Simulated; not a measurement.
# CHCaClMg: results and run times by method

CHCaClMg has 5 atoms, and is taken here as neutral and with spin multiplicity 1. A run at the r²SCAN-D4/def2-SVP level (79 basis functions) needed 3.3 s, on 2 threads of an Intel Xeon at 2.5 GHz (Skylake/Cascade Lake). Every run below took under ten seconds.

Neighbour distances include: Ca–Mg 2.97 Å, Ca–C 2.29 Å, C–Cl 1.82 Å, Mg–C 2.23 Å. Single points, computed with an electronic-structure code. Hardware for each run: 2 threads of an Intel Xeon at 2.5 GHz (Skylake/Cascade Lake).
- r²SCAN-D4 (def2-SVP, 79 functions; no search from other starts): 3.3 s; energy −1376.04610 hartree
- HF (STO-3G, 37 functions): 0.54 s; energy −1359.48171 hartree

No ratio is drawn from the two times, since the runs differ in settings.

The r²SCAN-D4/def2-SVP run was launched with `dft run input.yaml --threads 2 --pin off --max-ram 4350MiB --events-out events.jsonl --progress --plain --runs-dir runs`.

Times are wall-clock times, each measured once on a host shared with other jobs, which makes it rough. The times of the program are those of a development build of December 2026. Unless noted, its times include a search for a lower state from other starts. The results hold for the settings shown, and need not be converged.
